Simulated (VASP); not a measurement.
# The cost of calculations on Ge8C7BiH

The system is a supercell of composition Ge8C7BiH. A run at the r²SCAN level (17 atoms, 2×2×2 shifted k mesh) finished in 6.4 min in VASP, with 1 MPI rank on an Intel Xeon (Emerald Rapids). Every run below took under ten minutes.

Cell: 17 atoms, edges of 6.456 Å, angles of 60°, 11.19 Å³ per atom. Single points with forces and stress, computed with VASP 6.6.1. Settings: a 2×2×2 shifted k mesh; symmetry off. Each run used 1 MPI rank on an Intel Xeon (Emerald Rapids).

| Method | Basis | Gap (eV) | Pressure (GPa) | Largest force (eV/Å) | Net moment (μB) | Wall time | Notes |
| --- | --- | --- | --- | --- | --- | --- | --- |
| PBEsol | PAW (Bi_d, C, Ge_d, H), 520 eV | none | 56.0 | 27.188 | 0.74 | 2.9 min | spin-polarised; also populations |
| r²SCAN | PAW (Bi_d, C, Ge_d, H), 580 eV | 0.03 | 59.1 | 28.211 | – | 6.4 min | no spin polarisation |

No cost ratio is given, since the runs differ in settings. The forces show that the atoms are well away from equilibrium. The time of r²SCAN includes a first step with PBE, which took 1.9 min.

Each step of the r²SCAN run was launched with `mpirun -np 1 vasp_std > vasp.out`.

Each time is the wall time of a single run on a host shared with other jobs, which makes it rough. Gaps lie between the cell's highest filled and lowest empty level on the k mesh. The 2×2×2 mesh is coarse, and a denser one would cost more. Results belong to these settings; their convergence is not shown here.
